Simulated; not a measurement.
# What HF and r²SCAN cost for C2H6AlFSi

C2H6AlFSi has 11 atoms, and is taken here as neutral and with spin multiplicity 1. A run at the r²SCAN-D4/def2-SVP level (108 basis functions) finished in 2.1 s, on 2 threads of an Arm Neoverse V2. Every run below took under ten seconds.

Neighbour distances include: Al–Si 2.52 Å, Al–F 1.67 Å, Si–C 1.89 Å, C–C 1.33 Å. Single points, computed with an electronic-structure code. Hardware for each run: 2 threads of an Arm Neoverse V2.
- r²SCAN-D4 (def2-SVP, 108 functions; no search from other starts): 2.1 s; energy −711.10296 hartree
- HF (STO-3G, 39 functions): 0.16 s; energy −700.87328 hartree

No ratio is drawn from the two times, since the runs differ in settings.

The r²SCAN-D4/def2-SVP run was launched with `dft run input.yaml --threads 2 --pin off --max-ram 4350MiB --events-out events.jsonl --progress --plain --runs-dir runs`.

Times are wall-clock times, each measured once on a shared host, where other jobs can slow it. The times of the program are those of a development build of December 2026. Unless noted, its times include a search for a lower state from other starts. The results hold for the settings shown, and need not be converged.
